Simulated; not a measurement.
# How long does r²SCAN take for Ta3H8?

The system is a crystal of composition Ta3H8. A run at the r²SCAN level (11 atoms, 8×8×8 k mesh) took 9.9 s, on 4 threads of an Intel Xeon Platinum 8375C (Ice Lake).

Cell: 11 atoms, space group Pm-3m, edges of 4.398 Å, angles of 90°, 7.73 Å³ per atom. Single points with forces and stress, computed with an electronic-structure code. Settings: no spin polarisation.

| Method | Basis | k mesh | Gap (eV) | Pressure (GPa) | Largest force (eV/Å) | Wall time | Hardware | Notes |
| --- | --- | --- | --- | --- | --- | --- | --- | --- |
| PBE | PAW, 420 eV | 6×6×6 | none | −0.1 | 0.000 | 0.87 s | 4 threads, Intel Xeon Platinum 8375C (Ice Lake) |  |
| PBEsol | PAW, 420 eV | 8×8×8 | none | −4.6 | 0.004 | 28 s | 1 thread, Arm Neoverse V1 | also bands on a path, DOS, populations and fields on a grid |
| r²SCAN | PAW, 500 eV | 8×8×8 | none | −2.7 | 0.153 | 9.9 s | 4 threads, Intel Xeon Platinum 8375C (Ice Lake) | also bands on a path, DOS and populations |

No ratio to PBE is drawn for r²SCAN, since the runs differ in settings.

The r²SCAN run was launched with `dft run input.yaml --threads 4 --pin off --max-ram 8192MiB --backend cpu --events-out ev --progress --plain --runs-dir out`.

Times are wall-clock times, each measured once on a host shared with other jobs, which makes it rough. The times of the program are those of a development build of December 2026. Results belong to these settings; their convergence is not shown here.
